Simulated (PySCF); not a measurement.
# C5H8O3S at 2 levels of theory: results, times and hardware

C5H8O3S (SMILES CC=CC=CS(=O)(=O)O) has 17 atoms, and is taken here as neutral and with spin multiplicity 1. An NMR calculation at the PBE0/pcSseg-1 level (200 basis functions) finished in 32 s in PySCF, on 1 thread of an Arm Neoverse V2. Every run below took under a minute.

Neighbour distances include: S–O 1.43 to 1.63 Å, C–S 1.77 Å, C–C 1.33 to 1.48 Å, O–H 0.96 Å. NMR calculations, run with PySCF 2.14.0 (with in-house routines). Settings: density fitting. Each one ran with 1 thread of an Arm Neoverse V2.
- revPBE (pcSseg-0, 101 functions): 17 s; mean C shielding 70.9 ppm, mean H shielding 28.65 ppm, HOMO–LUMO gap 3.73 eV
- PBE0 (pcSseg-1, 200 functions; also field gradients): 32 s; mean C shielding 68.0 ppm, mean H shielding 26.92 ppm, HOMO–LUMO gap 5.51 eV

No cost ratio is given, since the runs differ in settings.

Times are wall-clock times, each measured once on a shared host, where other jobs can slow it. The results hold for the settings shown, and need not be converged.
